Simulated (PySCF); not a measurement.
# YH3S3 at 2 levels of theory: results, times and hardware

YH3S3 has 7 atoms, and is taken here as neutral and with spin multiplicity 1. A run at the B3LYP level (100 basis functions) needed 11 s in PySCF, on 2 threads of an Arm Neoverse V1, building on an earlier run.

Neighbour distances: Y–S 2.54 to 2.55 Å, S–H 1.36 Å. Single points with forces, run with PySCF 2.14.0. Settings: Y def2-SVP with ECP28, S def2-SVP, H def2-SVP (100 functions); density fitting; started from an earlier run. Each one ran with 2 threads of an Arm Neoverse V1.

| Method | Energy (hartree) | HOMO–LUMO gap (eV) | Dipole (D) | Wall time |
| --- | --- | --- | --- | --- |
| PBE | −1233.96760 | 3.19 | 0.10 | 8.9 s |
| B3LYP | −1234.54995 | 4.50 | 0.10 | 11 s |

No cost ratio is given, because of a start from an earlier run.

The B3LYP run was launched with `OMP_NUM_THREADS=2 python run.py`.

Each time is the wall time of a single run on a host shared with other jobs, which makes it rough. Results belong to these settings; their convergence is not shown here.
